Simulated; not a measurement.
NiGa4O3 at 2 levels of theory: results, times and hardware

The system is a crystal of composition NiGa4O3. A run at the r²SCAN level (8 atoms, 12×12×2 k mesh) needed 65 s, on 1 thread of an Intel Xeon at 2.5 GHz (Skylake/Cascade Lake).

Cell: 8 atoms, space group P-3m1, edges of 2.984, 2.984 and 15.850 Å, angles of 90°, 90° and 120°, 15.28 Å³ per atom. Single points with forces and stress, computed with an electronic-structure code. Settings: a 12×12×2 k mesh; no spin polarisation. Each one ran with 1 thread of an Intel Xeon at 2.5 GHz (Skylake/Cascade Lake).

Method  Basis        Gap (eV)  Pressure (GPa)  Largest force (eV/Å)  Wall time
PBE     PAW, 420 eV  none      0.0             0.015                 29 s
r²SCAN  PAW, 500 eV  none      −5.3            0.593                 65 s

No cost ratio is given, since the runs differ in settings.

The r²SCAN run was launched with:
    dft run input.yaml --threads 1 --pin off --max-ram 2560MiB --backend cpu --events-out ev --progress --plain --runs-dir out

Times are wall-clock times, each measured once on a host shared with other jobs, which makes it rough. The program was a development build of December 2026, and later builds may differ in speed. Results belong to these settings; their convergence is not shown here.
